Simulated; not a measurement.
# How long does CCSD(T) take for AlH3O3F2?

AlH3O3F2 has 9 atoms, and is taken here as neutral and with spin multiplicity 1. A run at the CCSD(T)/def2-TZVPP level (239 basis functions) needed 73 s, on 8 threads of an Intel Xeon Platinum 8259CL (Cascade Lake). Every run below took under five minutes.

Neighbour distances: Al–F 1.65 Å, Al–O 1.72 to 1.95 Å, O–O 1.43 Å, O–H 0.96 to 1.00 Å. The geometry need not be a minimum. Single points, computed with an electronic-structure code. Each run used 8 threads of an Intel Xeon Platinum 8259CL (Cascade Lake).

| Method | Basis | Energy (hartree) | Correlation energy (hartree) | HOMO–LUMO gap (eV) | Wall time | Notes |
| --- | --- | --- | --- | --- | --- | --- |
| LDA | def2-TZVPP (239 functions) | −666.02993 | – | – | 0.85 s |  |
| PBE-D4 | def2-TZVPP (239 functions) | −669.39879 | – | – | 1.2 s |  |
| B97M-V | def2-TZVPP (239 functions) | −669.74992 | – | – | 3.5 s |  |
| r²SCAN-D4 | def2-TZVPP (239 functions) | −669.74297 | – | – | 2.0 s |  |
| HF | STO-3G (37 functions) | −658.44923 | – | – | 0.15 s |  |
| B3LYP-D4 | def2-TZVPP (239 functions) | −669.98780 | – | – | 2.0 s |  |
| PBE0-D4 | def2-TZVPP (239 functions) | −669.41188 | – | 8.70 | 1.7 s |  |
| ωB97M-V | def2-TZVPP (239 functions) | −669.83105 | – | – | 4.5 s |  |
| PBE-QIDH | def2-TZVPP (239 functions) | −669.27120 | – | – | 3.8 s | 10 frozen orbitals |
| MP2 | def2-QZVPP (445 functions) | −668.94353 | −1.43162 | – | 13 s | 10 frozen orbitals |
| RPA@PBE | def2-TZVPP (239 functions) | −669.38620 | −1.97720 | – | 3.1 s | 10 frozen orbitals |
| CCSD(T) | def2-TZVPP (239 functions) | −668.85095 | −1.36746 | – | 73 s | 10 frozen orbitals |

At the same numerical settings on the same kind of machine, PBE-QIDH/def2-TZVPP took about 3.0 times as long as PBE-D4/def2-TZVPP, RPA@PBE/def2-TZVPP about 2.4 times and CCSD(T)/def2-TZVPP about 58 times. No ratio to PBE-D4/def2-TZVPP is drawn for MP2/def2-QZVPP, since the runs differ in settings.

The CCSD(T)/def2-TZVPP run was launched with `dft run in.yaml --threads 8 --pin off --events-out ev --progress --plain --max-ram 19148MiB`.

Each time is the wall time of a single run on a host shared with other jobs, which makes it rough. The times of the program are those of a development build of December 2026. Unless noted, its times include a search for a lower state from other starts. Results belong to these settings; their convergence is not shown here.
